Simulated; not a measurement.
# C2H5AlN2: results and run times by method

C2H5AlN2 has 10 atoms, and is taken here with a charge of +1 and with spin multiplicity 2. A run at the B3LYP/def2-SVP level (99 basis functions) needed 14 s, on 1 thread of an Intel Xeon Platinum 8259CL (Cascade Lake). Every run below took under a minute.

Neighbour distances include: Al–N 1.82 Å, Al–C 1.86 Å, C–C 1.22 Å, N–H 1.02 Å. Single points, computed with an electronic-structure code. Settings: def2-SVP (99 functions); unrestricted. Each run used 1 thread of an Intel Xeon Platinum 8259CL (Cascade Lake).

| Method | Energy (hartree) | Wall time |
| --- | --- | --- |
| PBE | −430.27480 | 14 s |
| B3LYP | −430.66646 | 14 s |

No cost ratio is given, because of searches for a lower state.

The B3LYP run was launched with `dft run in.yaml --threads 1 --pin off --max-ram 3480MiB --events-out events.jsonl --progress --plain --runs-dir runs`.

Each time is the wall time of a single run on a shared host, where other jobs can slow it. The times of the program are those of a development build of December 2026. Unless noted, its times include a search for a lower state from other starts. The results hold for the settings shown, and need not be converged.
